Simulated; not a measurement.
# How long does CCSD(T) take for C2H6OS2?

C2H6OS2 (SMILES CSC(O)S) has 11 atoms, and is taken here as neutral and with spin multiplicity 1. A run at the CCSD(T)/def2-TZVPP level (261 basis functions) finished in 2.6 min, on 4 threads of an Intel Xeon Platinum 8259CL (Cascade Lake).

Neighbour distances include: C–S 1.79 to 1.84 Å, C–O 1.40 Å, S–H 1.34 Å, O–H 0.96 Å. Single points, computed with an electronic-structure code. Each one ran with 4 threads of an Intel Xeon Platinum 8259CL (Cascade Lake).

| Method | Basis | Energy (hartree) | Correlation energy (hartree) | HOMO–LUMO gap (eV) | Dipole (D) | Wall time | Notes |
| --- | --- | --- | --- | --- | --- | --- | --- |
| PBE-D4 | def2-TZVPP (261 functions) | −950.98953 | – | 4.33 | 0.86 | 4.5 s | also forces |
| r²SCAN-D4 | def2-TZVPP (261 functions) | −951.37019 | – | 4.85 | 0.88 | 7.5 s | also forces |
| PBE0-D4 | def2-TZVPP (261 functions) | −951.06285 | – | 6.50 | – | 7.0 s |  |
| ωB97M-V | def2-TZVPP (261 functions) | −951.39806 | – | 10.55 | 0.99 | 13 s | also forces |
| ωB97X-V | def2-TZVPP (261 functions) | −951.33986 | – | 10.98 | – | 10 s |  |
| B2PLYP | def2-TZVPP (261 functions) | −951.12773 | – | – | – | 6.5 s | 13 frozen orbitals |
| MP2 | def2-QZVPP (491 functions) | −950.27027 | −1.01931 | – | – | 37 s | 13 frozen orbitals |
| CCSD(T) | def2-TZVPP (261 functions) | −950.26022 | −1.03926 | – | – | 2.6 min | 13 frozen orbitals |

With matching settings and hardware, r²SCAN-D4/def2-TZVPP took about 1.7 times as long as PBE-D4/def2-TZVPP, and ωB97M-V/def2-TZVPP about 2.8 times. No ratio to PBE-D4/def2-TZVPP is drawn for the other higher levels, since the runs differ in settings.

The CCSD(T)/def2-TZVPP run was launched with `dft run in.yaml --threads 4 --pin off --events-out ev --progress --plain --max-ram 10444MiB`.

Each time is the wall time of a single run on a shared host, where other jobs can slow it. The times of the program are those of a development build of December 2026. Unless noted, its times include a search for a lower state from other starts. The results hold for the settings shown, and need not be converged.
